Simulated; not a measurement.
TiIn30O48 at 3 levels of theory: results, times and hardware

The system is a supercell of composition TiIn30O48 with a charge of −2 per cell. A run at the HSE06 level (79 atoms, 1×1×1 k mesh) needed 2.0 min, on 8 threads of an Intel Xeon Platinum 8259CL (Cascade Lake), building on an earlier run.

Cell: 79 atoms, edges of 10.289 Å, angles of 90°, 13.79 Å³ per atom. Single points with forces, run with an electronic-structure code. Settings: a 1×1×1 k mesh; no spin polarisation. Each one ran with 8 threads of an Intel Xeon Platinum 8259CL (Cascade Lake).

Method  Basis                         Gap (eV)  Largest force (eV/Å)  Wall time  Notes
PBE     PAW (an earlier set), 420 eV  0.73      0.022                 5.1 s      started from an earlier run
r²SCAN  PAW (an earlier set), 500 eV  1.15      0.394                 15 s
HSE06   PAW (an earlier set), 420 eV  2.14      0.628                 2.0 min    started from an earlier run; also populations and analysis of states

No ratio to PBE is drawn for r²SCAN or HSE06, since the runs differ in settings. The gap is 1.41 eV wider with HSE06 than with PBE.

The HSE06 run was launched with:
    dft run input.yaml --threads 8 --pin off --max-ram 19783MiB --backend cpu --events-out ev --progress --plain --runs-dir out

Times are wall-clock times, each measured once on a host shared with other jobs, which makes it rough. The program was a development build of December 2026, and later builds may differ in speed. Gaps lie between the cell's highest filled and lowest empty level on the k mesh. The results hold for the settings shown, and need not be converged.
